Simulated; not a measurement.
# The cost of calculations on CH3AlFGa

CH3AlFGa (SMILES [CH3][Al]([F])[Ga]) has 7 atoms, and is taken here as neutral and with spin multiplicity 1. A run at the CCSD(T)/def2-TZVP level (165 basis functions) took 48 s, on 2 threads of an Arm Neoverse V1. Every run below took under a minute.

Neighbour distances: Ga–Al 2.68 Å, Al–F 1.79 Å, Al–C 1.98 Å, C–H 1.10 to 1.11 Å. Single points, run with an electronic-structure code. Each run used 2 threads of an Arm Neoverse V1.
- PBE0 (def2-TZVPD, 201 functions; also forces): 6.9 s; energy −2306.64723 hartree, HOMO–LUMO gap 2.94 eV, dipole 1.04 D
- CCSD(T) (def2-TZVP, 165 functions; 16 frozen orbitals): 48 s; energy −2305.08254 hartree, correlation energy −0.74721 hartree

No cost ratio is given, since the runs differ in settings.

The CCSD(T)/def2-TZVP run was launched with `dft run input.yaml --threads 2 --pin off --max-ram 4350MiB --events-out events.jsonl --progress --plain --runs-dir runs`.

Each time is the wall time of a single run on a host shared with other jobs, which makes it rough. The times of the program are those of a development build of December 2026. Unless noted, its times include a search for a lower state from other starts. The results hold for the settings shown, and need not be converged.
